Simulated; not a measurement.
# Timings for C2H4ClSn: LDA, CCSD(T) and more

C2H4ClSn (SMILES C=[CH][SnH][Cl]) has 8 atoms, and is taken here as neutral and with spin multiplicity 2. A run at the CCSD(T)/def2-TZVPP level (210 basis functions) finished in 5.4 min, on 4 threads of an Arm Neoverse V2. Every run below took under ten minutes.

Neighbour distances include: Sn–Cl 2.35 Å, Sn–C 2.13 Å, C–C 1.33 Å, Sn–H 1.73 Å. Single points, computed with an electronic-structure code. Settings: unrestricted; core potential. Hardware for each run: 4 threads of an Arm Neoverse V2.

| Method | Basis | Energy (hartree) | Correlation energy (hartree) | Dipole (D) | Wall time | Notes |
| --- | --- | --- | --- | --- | --- | --- |
| LDA | def2-TZVPP (210 functions) | −750.57056 | – | – | 1.4 s |  |
| BLYP-D4 | def2-TZVPP (210 functions) | −753.06612 | – | – | 2.7 s |  |
| B97M-V | def2-TZVPP (210 functions) | −753.02830 | – | – | 12 s |  |
| r²SCAN-D4 | def2-TZVPP (210 functions) | −753.14841 | – | 2.72 | 6.5 s | also forces |
| CAM-B3LYP-D4 | def2-TZVPP (210 functions) | −753.09924 | – | – | 4.9 s |  |
| HSE06-D4 | def2-TZVPP (210 functions) | −752.89091 | – | – | 5.0 s |  |
| PBE0-D4 | def2-TZVPP (210 functions) | −752.90516 | – | – | 4.7 s |  |
| PBE-QIDH | def2-TZVPP (210 functions) | −752.60403 | – | – | 7.5 s | 11 frozen orbitals |
| MP2 | def2-QZVPP (386 functions) | −752.03619 | −1.06515 | – | 29 s | 11 frozen orbitals |
| RPA@PBE | def2-TZVPP (210 functions) | −752.18997 | −1.29437 | – | 7.0 s | 11 frozen orbitals |
| CCSD(T) | def2-TZVPP (210 functions) | −751.83594 | −0.88315 | – | 5.4 min | 11 frozen orbitals |

No ratio to LDA/def2-TZVPP is drawn for the higher levels, because of different settings or searches for a lower state.

The CCSD(T)/def2-TZVPP run was launched with `dft run in.yaml --threads 4 --pin off --events-out ev --progress --plain --max-ram 10444MiB`.

Each time is the wall time of a single run on a shared host, where other jobs can slow it. The program was a development build of December 2026, and later builds may differ in speed. Unless noted, its times include a search for a lower state from other starts. Results belong to these settings; their convergence is not shown here.
